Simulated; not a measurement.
# The cost of calculations on CH10N2OSi2

CH10N2OSi2 (SMILES C[Si](N)(N)O[SiH3]) has 16 atoms, and is taken here as neutral and with spin multiplicity 3, which need not be its ground state. A run at the PBE0/def2-SVPD level (211 basis functions) finished in 18 s, on 4 threads of an Arm Neoverse V1. Every run below took under a minute.

Neighbour distances include: Si–O 1.67 to 1.70 Å, Si–N 1.73 Å, Si–C 1.88 Å, Si–H 1.50 to 1.51 Å. Single point, computed with an electronic-structure code. Settings: def2-SVPD (211 functions); unrestricted. PBE0 took 18 s on 4 threads of an Arm Neoverse V1. Result: energy −806.93501 hartree.

Another geometry was used too. Neighbour distances include: Si–O 1.61 to 1.64 Å, Si–N 1.72 to 1.73 Å, Si–C 1.90 Å, Si–H 1.46 to 1.47 Å. Single point, computed with an electronic-structure code. Settings: def2-SVP (142 functions); unrestricted; no search from other starts. r²SCAN-D4 took 7.2 s on 4 threads of an Arm Neoverse V1. Result: energy −807.21706 hartree.

The PBE0/def2-SVPD run was launched with `dft run input.yaml --threads 4 --pin off --max-ram 7830MiB --events-out events.jsonl --progress --plain --runs-dir runs`.

Each time is the wall time of a single run on a host shared with other jobs, which makes it rough. The times of the program are those of a development build of December 2026. Unless noted, its times include a search for a lower state from other starts. The results hold for the settings shown, and need not be converged.
